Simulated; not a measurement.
# How long does PBE0 take for B4H10O11?

B4H10O11 has 25 atoms, and is taken here with a charge of −1 and with spin multiplicity 2. A run at the PBE0-D4/def2-SVP level (260 basis functions) needed 27 s, on 4 threads of an Arm Neoverse V2. Every run below took under a minute.

Neighbour distances: B–O 1.35 to 1.39 Å, O–H 0.97 to 1.00 Å. No bond of normal length joins B2H4O5, BH3O3 and BH3O3, which come within 1.76 Å. Single points, run with an electronic-structure code. Settings: def2-SVP (260 functions); unrestricted; no search from other starts. Each one ran with 4 threads of an Arm Neoverse V2.

| Method | Energy (hartree) | Wall time | Notes |
| --- | --- | --- | --- |
| PBE-D4 | −931.83060 | 14 s | started from an earlier run |
| PBE0-D4 | −931.83302 | 27 s |  |

No ratio is drawn from the two times, since the runs differ in settings. The highest filled level lies above zero in at least one run, where the extra charge is then held only by the finite basis.

The PBE0-D4 run was launched with `dft run in.yaml --threads 4 --pin off --events-out ev --progress --plain --max-ram 6963MiB`.

Times are wall-clock times, each measured once on a host shared with other jobs, which makes it rough. The times of the program are those of a development build of December 2026. Results belong to these settings; their convergence is not shown here.
